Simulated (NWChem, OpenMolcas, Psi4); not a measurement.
# What PBE and CCSD cost for C4H10S

C4H10S has 15 atoms, and is taken here with a charge of +1 and with spin multiplicity 2. A run at the CCSD/6-31G* level (94 basis functions) finished in 2.1 min in Psi4, on 1 thread of an Intel Xeon Platinum 8259CL (Cascade Lake).

Neighbour distances: C–S 1.82 Å, C–C 1.52 Å, S–H 1.34 Å, C–H 1.09 to 1.10 Å. Single points, run with Psi4 1.11. Settings: 6-31G* (94 functions); unrestricted.

| Method | Energy (hartree) | Correlation energy (hartree) | Wall time | Hardware | Notes |
| --- | --- | --- | --- | --- | --- |
| PBE | −555.88028 | – | 1.8 min | 1 thread, Intel Xeon at 2.7 GHz |  |
| r²SCAN | −556.14960 | – | 3.1 min | 1 thread, Intel Xeon Platinum 8375C (Ice Lake) | also forces |
| HF | −554.50431 | – | 7.2 s | 1 thread, Intel Xeon 6975P-C (Granite Rapids) | also forces |
| B3LYP | −556.30308 | – | 62 s | 1 thread, Intel Xeon Platinum 8488C (Sapphire Rapids) |  |
| PBE0 | −555.94763 | – | 45 s | 1 thread, Intel Xeon 6975P-C (Granite Rapids) |  |
| ωB97X | −556.23801 | – | 92 s | 1 thread, Intel Xeon Platinum 8375C (Ice Lake) | also forces |
| B2PLYP | −555.92491 | – | 37 s | 1 thread, AMD EPYC 9R45 (Zen 5) | 9 frozen orbitals; density fitting for correlation |
| MP2 | −555.12433 | −0.62001 | 7.2 s | 1 thread, Intel Xeon 6975P-C (Granite Rapids) | 9 frozen orbitals |
| MP3 | −555.18151 | −0.67719 | 12 s | 1 thread, AMD EPYC 9R45 (Zen 5) | 9 frozen orbitals |
| CCSD | −555.19516 | −0.69085 | 2.1 min | 1 thread, Intel Xeon Platinum 8259CL (Cascade Lake) | 9 frozen orbitals |

No ratio to PBE is drawn for the higher levels, since the runs differ in hardware or settings. MP2 gives 90 % of the correlation energy of CCSD.

The geometry is the same as above. Single points, run with OpenMolcas 26.06. Settings: 6-31G* (94 functions); unrestricted. Each one ran with 1 thread of an Arm Neoverse V2.

| Method | Energy (hartree) |
| --- | --- |
| PBE | −555.88028 |
| r²SCAN | −556.14957 |
| HF | −554.50431 |
| B3LYP | −556.30309 |

The geometry is the same as above. Single points, run with NWChem 7.3.0. Settings: 6-31G* (94 functions); unrestricted.

| Method | Energy (hartree) | Correlation energy (hartree) | Notes |
| --- | --- | --- | --- |
| PBE | −555.88029 | – |  |
| M06-L | −556.24997 | – |  |
| HF | −554.50431 | – |  |
| B3LYP | −556.30309 | – |  |
| B2PLYP | −555.92498 | – | 9 frozen orbitals |
| MP2 | −555.12433 | −0.62001 | 9 frozen orbitals |

The CCSD run was launched with `python job.py`.

Each time is the wall time of a single run on a host shared with other jobs, which makes it rough. The results hold for the settings shown, and need not be converged.
